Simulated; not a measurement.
# How long does r²SCAN take for Mg7Te?

The system is a crystal of composition Mg7Te. A run at the r²SCAN level (16 atoms, 6×6×4 k mesh) took 44 s, on 1 thread of an Intel Xeon 6975P-C (Granite Rapids). Every run below took under a minute.

Cell: 16 atoms, space group P6_3/mmc, edges of 6.331, 6.331 and 10.865 Å, angles of 90°, 90° and 120°, 23.57 Å³ per atom. Single points with forces and stress, run with an electronic-structure code. Settings: no spin polarisation. Hardware for each run: 1 thread of an Intel Xeon 6975P-C (Granite Rapids).

| Method | Basis | k mesh | Gap (eV) | Pressure (GPa) | Largest force (eV/Å) | Wall time |
| --- | --- | --- | --- | --- | --- | --- |
| PBE | PAW, 420 eV | 6×6×2 | none | 0.2 | 0.008 | 16 s |
| r²SCAN | PAW, 500 eV | 6×6×4 | none | −0.8 | 0.004 | 44 s |

No ratio is drawn from the two times, since the runs differ in settings.

The r²SCAN run was launched with `dft run input.yaml --threads 1 --pin off --max-ram 2560MiB --backend cpu --events-out ev --progress --plain --runs-dir out`.

Each time is the wall time of a single run on a host shared with other jobs, which makes it rough. The times of the program are those of a development build of December 2026. The results hold for the settings shown, and need not be converged.
